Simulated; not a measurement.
Timings for C3H8GaN: PBE, CCSD(T) and more

C3H8GaN (SMILES CN=[C](C)[GaH2]) has 13 atoms, and is taken here as neutral and with spin multiplicity 1. A run at the CCSD(T)/def2-TZVPP level (284 basis functions) took 7.5 s, on one NVIDIA H100 GPU and 2 threads of an AMD EPYC 7R13 (Zen 3). Every run below took under ten seconds.

Neighbour distances include: Ga–C 1.99 Å, C–N 1.28 to 1.44 Å, C–C 1.51 Å, Ga–H 1.56 to 1.58 Å. Single points, run with an electronic-structure code. Hardware for each run: one NVIDIA H100 GPU and 2 threads of an AMD EPYC 7R13 (Zen 3).

Method     Basis                       Energy (hartree)  Correlation energy (hartree)  HOMO–LUMO gap (eV)  Dipole (D)  Wall time  Notes
PBE-D4     def2-TZVPP (284 functions)  −2098.23720       –                             2.47                2.10        7.5 s      also forces
r²SCAN-D4  def2-TZVPP (284 functions)  −2098.63787       –                             2.92                2.11        4.7 s      also forces
B3LYP-D4   def2-TZVPP (284 functions)  −2098.82964       –                             4.16                2.07        5.0 s      also forces
PBE0-D4    def2-TZVPP (284 functions)  −2098.29463       –                             4.62                –           3.1 s
ωB97X-V    def2-TZVPP (284 functions)  −2098.52457       –                             8.93                –           5.5 s
B2PLYP     def2-TZVPP (284 functions)  −2098.23040       –                             –                   –           4.3 s      13 frozen orbitals
MP2        def2-QZVPP (557 functions)  −2097.25835       −1.23819                      –                   –           7.0 s      13 frozen orbitals
CCSD(T)    def2-TZVPP (284 functions)  −2096.99573       −1.02407                      –                   –           7.5 s      13 frozen orbitals

No ratio to PBE-D4/def2-TZVPP is drawn for the higher levels, because of different settings or a GPU on a shared host.

The CCSD(T)/def2-TZVPP run was launched with:
    dft run in.yaml --threads 2 --pin off --events-out ev --progress --plain --max-ram 32768MiB --backend cuda --devices 0, --max-vram 18GiB

Times are wall-clock times, each measured once on a shared host, where other jobs can slow it. Other jobs may have used the GPU too. The times of the program are those of a development build of December 2026. Unless noted, its times include a search for a lower state from other starts. Results belong to these settings; their convergence is not shown here.
